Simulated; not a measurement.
# The cost of calculations on SnH5O2F

SnH5O2F has 9 atoms, and is taken here as neutral and with spin multiplicity 1. A geometry optimisation at the PBE0-D4/def2-SVP level (93 basis functions) took 59 s, on 2 threads of an Arm Neoverse V1.

Neighbour distances at the start: Sn–O 1.98 Å, Sn–H 1.70 to 1.73 Å, F–H 0.92 Å, O–H 0.96 Å. No bond of normal length joins SnH4O2 and HF, which come within 1.86 Å. Geometry optimisation, computed with an electronic-structure code. Settings: def2-SVP (93 functions); core potential. PBE0-D4 took 59 s on 2 threads of an Arm Neoverse V1. Result: energy −467.16082 hartree, dipole 1.46 D.

Neighbour distances at the start: Sn–O 1.95 to 1.96 Å, Sn–H 1.69 to 1.73 Å, F–H 0.91 Å, O–H 0.95 Å. No bond of normal length joins SnH4O2 and HF, which come within 1.87 Å. Geometry optimisation, run with an electronic-structure code. Settings: def2-SVP (93 functions); core potential. HF took 65 s on 1 thread of an Arm Neoverse V2. Result: energy −465.23326 hartree, dipole 3.43 D.

The PBE0-D4 run was launched with `dft run input.yaml --threads 2 --pin off --max-ram 3072MiB --backend cpu --events-out ev --progress --plain --runs-dir out`.

Times are wall-clock times, each measured once on a host shared with other jobs, which makes it rough. The times of the program are those of a development build of December 2026. Unless noted, its times include a search for a lower state from other starts. Results belong to these settings; their convergence is not shown here.
